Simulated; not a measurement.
# Timings for C3H5NO: BLYP, CCSD(T) and more

C3H5NO (SMILES NC#CCO) has 10 atoms, and is taken here as neutral and with spin multiplicity 1. A run at the CCSD(T)/def2-TZVPP level (225 basis functions) needed 2.8 min, on 2 threads of an Arm Neoverse V1.

Neighbour distances include: C–O 1.42 Å, C–N 1.34 Å, C–C 1.21 to 1.45 Å, O–H 0.96 Å. Single points, computed with an electronic-structure code. Each run used 2 threads of an Arm Neoverse V1.

| Method | Basis | Energy (hartree) | Correlation energy (hartree) | HOMO–LUMO gap (eV) | Dipole (D) | Wall time | Notes |
| --- | --- | --- | --- | --- | --- | --- | --- |
| BLYP-D4 | def2-TZVPP (225 functions) | −247.26155 | – | 4.96 | – | 2.7 s |  |
| revPBE-D4 | def2-TZVPP (225 functions) | −247.27188 | – | 5.12 | – | 2.7 s |  |
| B97M-V | def2-TZVPP (225 functions) | −247.29027 | – | 5.68 | – | 12 s |  |
| r²SCAN-D4 | def2-TZVPP (225 functions) | −247.18377 | – | 6.16 | 3.30 | 6.0 s | also forces |
| HSE06-D4 | def2-TZVPP (225 functions) | −247.02891 | – | 6.47 | – | 3.5 s |  |
| LC-ωPBE | def2-TZVPP (225 functions) | −247.15997 | – | 12.02 | – | 3.0 s |  |
| PBE0-D4 | def2-TZVPP (225 functions) | −247.04199 | – | 7.24 | – | 3.0 s |  |
| B2PLYP | def2-TZVPP (225 functions) | −247.12858 | – | – | – | 7.0 s | 5 frozen orbitals |
| MP2 | def2-QZVPP (435 functions) | −246.84266 | −0.98372 | – | – | 26 s | 5 frozen orbitals |
| RPA@PBE | def2-TZVPP (225 functions) | −247.24107 | −1.44271 | – | – | 6.5 s | 5 frozen orbitals |
| CCSD(T) | def2-TZVPP (225 functions) | −246.82951 | −0.98167 | – | – | 2.8 min | 5 frozen orbitals |

At the same numerical settings on the same kind of machine, B2PLYP/def2-TZVPP took about 2.6 times as long as BLYP-D4/def2-TZVPP, RPA@PBE/def2-TZVPP about 2.4 times and CCSD(T)/def2-TZVPP about 62 times. No ratio to BLYP-D4/def2-TZVPP is drawn for r²SCAN-D4/def2-TZVPP or MP2/def2-QZVPP, since the runs differ in settings.

The CCSD(T)/def2-TZVPP run was launched with `dft run in.yaml --threads 2 --pin off --events-out ev --progress --plain --max-ram 4352MiB`.

Each time is the wall time of a single run on a host shared with other jobs, which makes it rough. The program was a development build of December 2026, and later builds may differ in speed. Unless noted, its times include a search for a lower state from other starts. The results hold for the settings shown, and need not be converged.
